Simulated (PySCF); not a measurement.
# What PBE and CCSD(T) cost for WH2SF6

WH2SF6 has 10 atoms, and is taken here as neutral and with spin multiplicity 1. A run at the CCSD(T)/def2-SVP level (144 basis functions) needed 10 min in PySCF, on 2 threads of an Intel Xeon 6975P-C (Granite Rapids).

Neighbour distances: W–S 2.60 Å, W–F 1.84 to 2.15 Å, W–H 2.41 Å, S–H 1.34 to 1.62 Å. The geometry comes from a search for a transition state. Single points, computed with PySCF 2.14.0. Settings: density fitting; core potential. Each run used 2 threads of an Intel Xeon 6975P-C (Granite Rapids).

| Method | Basis | Energy (hartree) | Correlation energy (hartree) | HOMO–LUMO gap (eV) | Dipole (D) | Wall time | Notes |
| --- | --- | --- | --- | --- | --- | --- | --- |
| PBE-D4 | def2-TZVPP (312 functions) | −1065.44063 | – | 3.08 | 1.96 | 41 s |  |
| SVWN5 | def2-TZVPP (312 functions) | −1060.90174 | – | 3.00 | 2.09 | 32 s |  |
| r²SCAN-D4 | def2-TZVPP (312 functions) | −1065.89683 | – | 3.39 | 2.06 | 71 s |  |
| B3LYP-D4 | def2-TZVPP (312 functions) | −1066.14819 | – | 4.64 | 2.26 | 33 s |  |
| PBE0-D4 | def2-TZVPP (312 functions) | −1065.37892 | – | 5.13 | 2.23 | 33 s |  |
| ωB97M-V | def2-TZVPP (312 functions) | −1065.83016 | – | 9.51 | 2.17 | 2.4 min |  |
| B2PLYP | def2-TZVPP (312 functions) | −1065.53505 | – | – | – | 43 s | 11 frozen orbitals |
| MP2 | def2-TZVPP (312 functions) | −1064.40454 | −2.23324 | – | – | 14 s | 11 frozen orbitals |
| CCSD(T) | def2-SVP (144 functions) | −1062.92603 | −1.70525 | – | – | 10 min | 11 frozen orbitals |

At the same numerical settings on the same kind of machine, ωB97M-V/def2-TZVPP took about 3.6 times as long as PBE-D4/def2-TZVPP, B2PLYP/def2-TZVPP about 1.1 times and MP2/def2-TZVPP about 0.34 times. A ratio under one can come from fewer iterations or a quieter host. No ratio to PBE-D4/def2-TZVPP is drawn for CCSD(T)/def2-SVP, since the runs differ in settings.

The CCSD(T)/def2-SVP run was launched with `python input.py`.

Each time is the wall time of a single run on a host shared with other jobs, which makes it rough. Results belong to these settings; their convergence is not shown here.
